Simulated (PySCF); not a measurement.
# What LDA and PBE0 cost for C4H13NSi2

C4H13NSi2 (SMILES [SiH3][SiH2]N1CCCC1) has 20 atoms, and is taken here as neutral and with spin multiplicity 1. A TDDFT calculation at the PBE0/def2-SVPD level (252 basis functions) needed 37 s in PySCF, on 1 thread of an Arm Neoverse V2. Every run below took under a minute.

Neighbour distances include: Si–Si 2.30 Å, Si–N 1.72 Å, C–N 1.44 to 1.45 Å, C–C 1.54 Å. TDDFT calculations with polarisability, run with PySCF 2.14.0 (with in-house routines). Settings: density fitting. Each run used 1 thread of an Arm Neoverse V2.

| Method | Basis | Lowest singlet excitation (eV) | HOMO–LUMO gap (eV) | Wall time | Notes |
| --- | --- | --- | --- | --- | --- |
| LDA | 6-31++G** (212 functions) | 3.97 | 3.90 | 29 s | 6 singlets and 2 triplets; Tamm–Dancoff |
| PBE0 | def2-SVPD (252 functions) | 4.96 | 6.24 | 37 s | 6 singlets and 2 triplets |

No ratio is drawn from the two times, since the runs differ in settings.

Times are wall-clock times, each measured once on a host shared with other jobs, which makes it rough. Results belong to these settings; their convergence is not shown here.
